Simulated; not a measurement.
C6H6O3: results and run times by method

C6H6O3 (SMILES O=c1occcc1CO) has 15 atoms, and is taken here as neutral and with spin multiplicity 1. A run at the CCSD(T)/def2-SVP level (156 basis functions) took 68 s, on 4 threads of an Arm Neoverse V1. Every run below took under five minutes.

Neighbour distances: C–O 1.22 to 1.41 Å, C–C 1.37 to 1.52 Å, O–H 0.98 Å, C–H 1.10 to 1.12 Å. Single points, computed with an electronic-structure code. Each run used 4 threads of an Arm Neoverse V1.

Method   Basis                       Energy (hartree)  Correlation energy (hartree)  Wall time  Notes
MP2      def2-TZVPP (363 functions)  −457.08966        −1.64835                      14 s       9 frozen orbitals
CCSD(T)  def2-SVP (156 functions)    −456.33816        −1.42543                      68 s       9 frozen orbitals

No ratio is drawn from the two times, since the runs differ in settings.

Another geometry was used too. Neighbour distances: C–O 1.21 to 1.40 Å, C–C 1.35 to 1.51 Å, O–H 0.96 Å, C–H 1.08 to 1.10 Å. Single point, run with an electronic-structure code. Settings: def2-SVP (156 functions); no search from other starts. r²SCAN-D4 took 2.2 s on 4 threads of an Arm Neoverse V1. Result: energy −457.31953 hartree.

The CCSD(T)/def2-SVP run was launched with:
    dft run input.yaml --threads 4 --pin off --max-ram 7830MiB --events-out events.jsonl --progress --plain --runs-dir runs

Times are wall-clock times, each measured once on a shared host, where other jobs can slow it. The program was a development build of December 2026, and later builds may differ in speed. Unless noted, its times include a search for a lower state from other starts. Results belong to these settings; their convergence is not shown here.
